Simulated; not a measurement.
What r²SCAN and CCSD(T) cost for C5H10BN

C5H10BN (SMILES CB(C)N1C=CC1) has 17 atoms, and is taken here as neutral and with spin multiplicity 1. A run at the CCSD(T)/def2-SVP level (148 basis functions) finished in 14 s, on 4 threads of an Intel Xeon Platinum 8375C (Ice Lake). Every run below took under a minute.

Neighbour distances include: C–N 1.41 to 1.49 Å, C–C 1.35 to 1.52 Å, B–N 1.41 Å, B–C 1.58 Å. Single points, computed with an electronic-structure code. Hardware for each run: 4 threads of an Intel Xeon Platinum 8375C (Ice Lake).

Method   Basis                       Energy (hartree)  Correlation energy (hartree)  Wall time  Notes
MP2      def2-TZVPP (357 functions)  −275.52749        −1.14412                      7.2 s      7 frozen orbitals
CCSD(T)  def2-SVP (148 functions)    −275.12843        −1.04373                      14 s       7 frozen orbitals

No cost ratio is given, since the runs differ in settings.

Another geometry was used too. Neighbour distances include: C–N 1.40 to 1.48 Å, C–C 1.34 to 1.51 Å, B–N 1.39 Å, B–C 1.59 Å. Single point, computed with an electronic-structure code. Settings: def2-SVP (148 functions); no search from other starts. r²SCAN-D4 took 1.1 s on 4 threads of an Intel Xeon Platinum 8375C (Ice Lake). Result: energy −275.77163 hartree.

The CCSD(T)/def2-SVP run was launched with:
    dft run input.yaml --threads 4 --pin off --max-ram 7830MiB --events-out events.jsonl --progress --plain --runs-dir runs

Times are wall-clock times, each measured once on a host shared with other jobs, which makes it rough. The program was a development build of December 2026, and later builds may differ in speed. Unless noted, its times include a search for a lower state from other starts. The results hold for the settings shown, and need not be converged.
